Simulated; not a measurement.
# The cost of calculations on C3H11BKN

C3H11BKN has 17 atoms, and is taken here as neutral and with spin multiplicity 1. A run at the r²SCAN-D4/def2-SVP level (149 basis functions) took 3.3 s, on 2 threads of an Intel Xeon Platinum 8488C (Sapphire Rapids). Every run below took under ten seconds.

Neighbour distances include: K–N 2.50 Å, K–C 2.83 Å, K–B 2.57 Å, C–C 1.53 Å. Single points, computed with an electronic-structure code. Hardware for each run: 2 threads of an Intel Xeon Platinum 8488C (Sapphire Rapids).
- r²SCAN-D4 (def2-SVP, 149 functions; no search from other starts): 3.3 s; energy −800.12410 hartree
- HF (STO-3G, 49 functions): 0.40 s; energy −789.86683 hartree

No ratio is drawn from the two times, since the runs differ in settings.

The r²SCAN-D4/def2-SVP run was launched with `dft run input.yaml --threads 2 --pin off --max-ram 4350MiB --events-out events.jsonl --progress --plain --runs-dir runs`.

Each time is the wall time of a single run on a shared host, where other jobs can slow it. The program was a development build of December 2026, and later builds may differ in speed. Unless noted, its times include a search for a lower state from other starts. Results belong to these settings; their convergence is not shown here.
